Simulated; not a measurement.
# How long does r²SCAN take for BeB12C2?

The system is a crystal of composition BeB12C2. A run at the r²SCAN level (15 atoms, 7×7×7 k mesh) needed 37 s, on 1 thread of an Arm Neoverse V1. Every run below took under a minute.

Cell: 15 atoms, space group R-3m, edges of 5.242 Å, angles of 64.6°, 7.47 Å³ per atom. Single points with forces, stress, populations and field gradients, run with an electronic-structure code. Settings: a 7×7×7 k mesh; no spin polarisation. Hardware for each run: 1 thread of an Arm Neoverse V1.
- PBE (plane waves to 420 eV with PAW): 16 s; no gap, pressure −0.1 GPa, largest force 0.112 eV/Å
- r²SCAN (plane waves to 500 eV with PAW): 37 s; no gap, pressure −1.5 GPa, largest force 0.124 eV/Å

No ratio is drawn from the two times, since the runs differ in settings.

The r²SCAN run was launched with `dft run input.yaml --threads 1 --pin off --max-ram 2560MiB --backend cpu --events-out ev --progress --plain --runs-dir out`.

Times are wall-clock times, each measured once on a host shared with other jobs, which makes it rough. The program was a development build of December 2026, and later builds may differ in speed. Results belong to these settings; their convergence is not shown here.
